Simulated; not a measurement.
# What r²SCAN and PBE0 cost for C4H3BBrCl

C4H3BBrCl (SMILES ClB1C=CC(Br)=C1) has 10 atoms, and is taken here as neutral and with spin multiplicity 3, which need not be its ground state. A run at the PBE0/def2-SVPD level (192 basis functions) finished in 18 s, on 2 threads of an Intel Xeon Platinum 8259CL (Cascade Lake).

Neighbour distances include: C–Br 1.88 Å, B–Cl 1.75 Å, C–C 1.34 to 1.51 Å, B–C 1.57 to 1.58 Å. Single point, computed with an electronic-structure code. Settings: def2-SVPD (192 functions); unrestricted. PBE0 took 18 s on 2 threads of an Intel Xeon Platinum 8259CL (Cascade Lake). Result: energy −3212.13972 hartree.

Another geometry was used too. Neighbour distances include: C–Br 1.88 Å, B–Cl 1.68 Å, C–C 1.34 to 1.48 Å, B–C 1.57 to 1.59 Å. Single point, computed with an electronic-structure code. Settings: def2-SVP (135 functions); unrestricted; no search from other starts. r²SCAN-D4 took 6.6 s on 2 threads of an Intel Xeon Platinum 8259CL (Cascade Lake). Result: energy −3212.65095 hartree.

The PBE0/def2-SVPD run was launched with `dft run input.yaml --threads 2 --pin off --max-ram 5220MiB --events-out events.jsonl --progress --plain --runs-dir runs`.

Times are wall-clock times, each measured once on a host shared with other jobs, which makes it rough. The times of the program are those of a development build of December 2026. Unless noted, its times include a search for a lower state from other starts. Results belong to these settings; their convergence is not shown here.
